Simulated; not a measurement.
What r²SCAN and CCSD(T) cost for C3H7K

C3H7K (SMILES CC[CH2][K]) has 11 atoms, and is taken here as neutral and with spin multiplicity 1. A run at the CCSD(T)/def2-SVP level (101 basis functions) needed 21 s, on 2 threads of an AMD EPYC (Zen 3).

Neighbour distances: K–C 2.72 Å, C–C 1.52 to 1.53 Å, C–H 1.10 to 1.11 Å. Single points, computed with an electronic-structure code. Hardware for each run: 2 threads of an AMD EPYC (Zen 3).

Method   Basis                       Energy (hartree)  Correlation energy (hartree)  HOMO–LUMO gap (eV)  Dipole (D)  Wall time  Notes
PBE0     def2-TZVPD (210 functions)  −718.13063        –                             2.46                7.05        23 s       also forces
MP2      def2-TZVPP (224 functions)  −717.53064        −0.71604                      –                   –           12 s       8 frozen orbitals
CCSD(T)  def2-SVP (101 functions)    −717.17634        −0.56543                      –                   –           21 s       8 frozen orbitals

No ratio to PBE0/def2-TZVPD is drawn for MP2/def2-TZVPP or CCSD(T)/def2-SVP, since the runs differ in settings.

Another geometry was used too. Neighbour distances: K–C 2.74 Å, C–C 1.52 to 1.54 Å, C–H 1.09 to 1.10 Å. Single point, run with an electronic-structure code. Settings: def2-SVP (101 functions); no search from other starts. r²SCAN-D4 took 5.1 s on 2 threads of an AMD EPYC (Zen 3). Result: energy −718.12739 hartree.

The CCSD(T)/def2-SVP run was launched with:
    dft run input.yaml --threads 2 --pin off --max-ram 4350MiB --events-out events.jsonl --progress --plain --runs-dir runs

Each time is the wall time of a single run on a host shared with other jobs, which makes it rough. The program was a development build of December 2026, and later builds may differ in speed. Unless noted, its times include a search for a lower state from other starts. Results belong to these settings; their convergence is not shown here.
